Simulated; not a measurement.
How long does CCSD(T) take for C5H6BNO?

C5H6BNO (SMILES Bc1ocnc1C=C) has 14 atoms, and is taken here as neutral and with spin multiplicity 1. A run at the CCSD(T)/def2-SVP level (142 basis functions) needed 40 s, on 2 threads of an Intel Xeon Platinum 8375C (Ice Lake). Every run below took under a minute.

Neighbour distances include: C–O 1.33 to 1.40 Å, C–N 1.30 to 1.38 Å, C–C 1.34 to 1.45 Å, B–C 1.51 Å. Single points, run with an electronic-structure code. Each run used 2 threads of an Intel Xeon Platinum 8375C (Ice Lake).

Method   Basis                       Energy (hartree)  Correlation energy (hartree)  Wall time  Notes
MP2      def2-TZVPP (332 functions)  −348.22529        −1.30825                      17 s       8 frozen orbitals
CCSD(T)  def2-SVP (142 functions)    −347.68662        −1.16318                      40 s       8 frozen orbitals

No ratio is drawn from the two times, since the runs differ in settings.

Another geometry was used too. Neighbour distances include: C–O 1.32 to 1.37 Å, C–N 1.29 to 1.37 Å, C–C 1.33 to 1.44 Å, B–C 1.52 Å. Single point, run with an electronic-structure code. Settings: def2-SVP (142 functions); no search from other starts. r²SCAN-D4 took 2.5 s on 2 threads of an Intel Xeon Platinum 8375C (Ice Lake). Result: energy −348.46535 hartree, HOMO–LUMO gap 3.36 eV.

The CCSD(T)/def2-SVP run was launched with:
    dft run input.yaml --threads 2 --pin off --max-ram 5220MiB --events-out events.jsonl --progress --plain --runs-dir runs

Each time is the wall time of a single run on a shared host, where other jobs can slow it. The times of the program are those of a development build of December 2026. Unless noted, its times include a search for a lower state from other starts. Results belong to these settings; their convergence is not shown here.
